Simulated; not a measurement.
# ZrIr3 at 2 levels of theory: results, times and hardware

The system is a crystal of composition ZrIr3. A relaxation of cell and atoms at the r²SCAN level (4 atoms, 12×12×12 k mesh) finished in 1.9 min, on 1 thread of an Arm Neoverse V1. Every run below took under five minutes.

Starting cell: 4 atoms, space group Pm-3m, edges of 3.977 Å, angles of 90°, 15.72 Å³ per atom. Relaxations of cell and atoms, run with an electronic-structure code. Settings: a 12×12×12 k mesh; no spin polarisation.

| Method | Basis | Relaxed volume (Å³/atom) | Gap (eV) | Wall time | Hardware |
| --- | --- | --- | --- | --- | --- |
| PBE-D3(BJ) | PAW, 420 eV | 15.30 | none | 34 s | 1 thread, Intel Xeon Platinum 8488C (Sapphire Rapids) |
| r²SCAN | PAW, 500 eV | 15.47 | none | 1.9 min | 1 thread, Arm Neoverse V1 |

No cost ratio is given, since the runs differ in hardware and settings.

The r²SCAN run was launched with `dft run input.yaml --threads 1 --pin off --max-ram 2560MiB --backend cpu --events-out ev --progress --plain --runs-dir out`.

Times are wall-clock times, each measured once on a host shared with other jobs, which makes it rough. The times of the program are those of a development build of December 2026. The results hold for the settings shown, and need not be converged.
